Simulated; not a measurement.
# How long does CCSD(T) take for InGePH4?

InGePH4 (SMILES [GeH3][PH][In]) has 7 atoms, and is taken here as neutral and with spin multiplicity 1. A run at the CCSD(T)/def2-TZVP level (159 basis functions) needed 62 s, on 2 threads of an Arm Neoverse V1.

Neighbour distances: In–P 2.68 Å, Ge–P 2.31 Å, Ge–H 1.54 to 1.57 Å, P–H 1.44 Å. Single points, run with an electronic-structure code. Settings: core potential. Hardware for each run: 2 threads of an Arm Neoverse V1.

| Method | Basis | Energy (hartree) | Correlation energy (hartree) | HOMO–LUMO gap (eV) | Dipole (D) | Wall time | Notes |
| --- | --- | --- | --- | --- | --- | --- | --- |
| PBE0 | def2-TZVPD (189 functions) | −2610.53831 | – | 3.73 | 2.23 | 7.8 s | also forces |
| CCSD(T) | def2-TZVP (159 functions) | −2608.40550 | −0.72877 | – | – | 62 s | 18 frozen orbitals |

No cost ratio is given, since the runs differ in settings.

Another geometry was used too. Neighbour distances: In–P 2.71 Å, Ge–P 2.28 Å, Ge–H 1.51 to 1.56 Å, P–H 1.40 Å. Single point, computed with an electronic-structure code. Settings: def2-SVP (96 functions); no search from other starts; core potential. r²SCAN-D4 took 2.0 s on 2 threads of an Arm Neoverse V1. Result: energy −2610.58115 hartree.

The CCSD(T)/def2-TZVP run was launched with `dft run input.yaml --threads 2 --pin off --max-ram 4350MiB --events-out events.jsonl --progress --plain --runs-dir runs`.

Each time is the wall time of a single run on a shared host, where other jobs can slow it. The program was a development build of December 2026, and later builds may differ in speed. Unless noted, its times include a search for a lower state from other starts. Results belong to these settings; their convergence is not shown here.
